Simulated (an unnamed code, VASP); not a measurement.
# The cost of calculations on Y2C

The system is a crystal of composition Y2C. A run at the HSE06 level (3 atoms, 5×5×5 k mesh) needed 26 s in the unnamed code, on 2 threads of an Arm Neoverse V2.

Cell: 3 atoms, space group R-3m, edges of 6.343 Å, angles of 33.2°, 22.71 Å³ per atom. Single points with forces and stress, computed with the unnamed code. Settings: no spin polarisation.

| Method | Basis | k mesh | Gap (eV) | Pressure (GPa) | Largest force (eV/Å) | Wall time | Hardware | Notes |
| --- | --- | --- | --- | --- | --- | --- | --- | --- |
| LDA | PAW, 420 eV | 9×9×9 | none | −5.2 | 0.713 | 5.2 s | 1 thread, Intel Xeon at 2.3 GHz | also fields on a grid |
| PBE | PAW, 420 eV | 9×9×9 | none | −0.2 | 0.349 | 6.5 s | 1 thread, Intel Xeon at 2.3 GHz | also fields on a grid |
| r²SCAN | PAW, 500 eV | 6×6×6 | none | 0.5 | 0.316 | 6.7 s | 1 thread, Intel Xeon Platinum 8259CL (Cascade Lake) |  |
| HSE06 | PAW, 420 eV | 5×5×5 | 0.12 | 0.1 | 0.345 | 26 s | 2 threads, Arm Neoverse V2 | also DOS |
| PBE0 | PAW, 420 eV | 5×5×5 | 0.78 | 0.3 | 0.266 | 41 s | 2 threads, Arm Neoverse V2 | also DOS and fields on a grid |

No ratio to PBE is drawn for r²SCAN, HSE06 or PBE0, since the runs differ in hardware and settings.

The starting cell is the same as above. Relaxations of cell and atoms, computed with VASP 6.6.1. Settings: plane waves to 600 eV with PAW (C, Y_sv); no spin polarisation.

| Method | k mesh | Relaxed volume (Å³/atom) | Gap (eV) |
| --- | --- | --- | --- |
| PBE | 9×9×9 | 23.03 | none |
| r²SCAN | 12×12×12 | 23.16 | none |

The HSE06 run was launched with `dft run input.yaml --threads 2 --pin off --max-ram 5632MiB --backend cpu --events-out ev --progress --plain --runs-dir out`.

Times are wall-clock times, each measured once on a shared host, where other jobs can slow it. The times of the unnamed code are those of a development build of December 2026. Gaps are read on the k mesh, which can miss the band edges. The results hold for the settings shown, and need not be converged.
